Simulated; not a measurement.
# C2H5BO: results and run times by method

C2H5BO (SMILES BC(C)=O) has 9 atoms, and is taken here as neutral and with spin multiplicity 1. A geometry optimisation at the B3LYP-D4/def2-SVPD level (123 basis functions) needed 55 s, on 2 threads of an Arm Neoverse V1.

Neighbour distances at the start include: C–O 1.26 Å, C–C 1.48 Å, B–C 1.50 Å, C–H 1.07 to 1.17 Å. Geometry optimisations, computed with an electronic-structure code.
- PBE-D4 (def2-SVP, 81 functions): 16 s on 2 threads of an Arm Neoverse V2; energy −178.89855 hartree, dipole 3.12 D
- B3LYP-D4 (def2-SVPD, 123 functions): 55 s on 2 threads of an Arm Neoverse V1; energy −179.14929 hartree, dipole 2.84 D

No cost ratio is given, since the runs differ in hardware and settings.

The B3LYP-D4/def2-SVPD run was launched with `dft run input.yaml --threads 2 --pin off --max-ram 3072MiB --backend cpu --events-out ev --progress --plain --runs-dir out`.

Each time is the wall time of a single run on a shared host, where other jobs can slow it. The program was a development build of December 2026, and later builds may differ in speed. Unless noted, its times include a search for a lower state from other starts. The results hold for the settings shown, and need not be converged.
